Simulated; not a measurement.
# What PBE and r²SCAN cost for K27SCl26

The system is a supercell of composition K27SCl26 with a charge of −1 per cell. A run at the r²SCAN level (54 atoms, 2×2×2 k mesh) needed 57 s, on 4 threads of an Intel Xeon Platinum 8488C (Sapphire Rapids).

Starting cell: 54 atoms, edges of 13.349 Å, angles of 60°, 31.15 Å³ per atom. Relaxation of the atoms, computed with an electronic-structure code. Further output: populations and field gradients. Settings: plane waves to 420 eV with PAW; a 2×2×2 k mesh; no spin polarisation. PBE took 87 s on 4 threads of an Arm Neoverse V2. Result: gap 2.43 eV.

Cell: 54 atoms, edges of 13.349 Å, angles of 60°, 31.15 Å³ per atom. Its atoms' positions may differ from those above. Single point with forces, stress, populations, fields on a grid and field gradients, run with an electronic-structure code. Settings: plane waves to 500 eV with PAW; a 2×2×2 k mesh; no spin polarisation. r²SCAN took 57 s on 4 threads of an Intel Xeon Platinum 8488C (Sapphire Rapids). Result: gap 2.87 eV, largest force 0.022 eV/Å.

The r²SCAN run was launched with `dft run input.yaml --threads 4 --pin off --max-ram 8192MiB --backend cpu --events-out ev --progress --plain --runs-dir out`.

Each time is the wall time of a single run on a shared host, where other jobs can slow it. The times of the program are those of a development build of December 2026. Gaps lie between the cell's highest filled and lowest empty level on the k mesh. The results hold for the settings shown, and need not be converged.
